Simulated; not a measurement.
# CH3AgNNa: results and run times by method

CH3AgNNa (SMILES C=[NH+][Ag-][Na]) has 7 atoms, and is taken here as neutral and with spin multiplicity 1. A run at the CCSD(T)/def2-TZVP level (152 basis functions) took 1.7 min, on 2 threads of an Arm Neoverse V1. Every run below took under five minutes.

Neighbour distances include: Na–Ag 2.67 Å, Ag–N 2.15 Å, C–N 1.27 Å, N–H 1.02 Å. Single points, computed with an electronic-structure code. Hardware for each run: 2 threads of an Arm Neoverse V1.
- r²SCAN-D4 (def2-SVP, 89 functions; no search from other starts; core potential): 2.3 s; energy −403.72350 hartree
- HF (STO-3G, 49 functions): 0.89 s; energy −5399.13647 hartree

No ratio is drawn from the two times, since the runs differ in settings.

Another geometry was used too. Neighbour distances include: Na–Ag 2.72 Å, Ag–N 2.48 Å, C–N 1.26 Å, N–H 1.02 Å. Single point, computed with an electronic-structure code. Settings: def2-TZVP (152 functions); core potential. CCSD(T) (3 frozen orbitals) took 1.7 min on 2 threads of an Arm Neoverse V1. Result: energy −403.10510 hartree, correlation energy −1.05361 hartree.

The CCSD(T)/def2-TZVP run was launched with `dft run input.yaml --threads 2 --pin off --max-ram 4350MiB --events-out events.jsonl --progress --plain --runs-dir runs`.

Each time is the wall time of a single run on a shared host, where other jobs can slow it. The times of the program are those of a development build of December 2026. Unless noted, its times include a search for a lower state from other starts. Results belong to these settings; their convergence is not shown here.
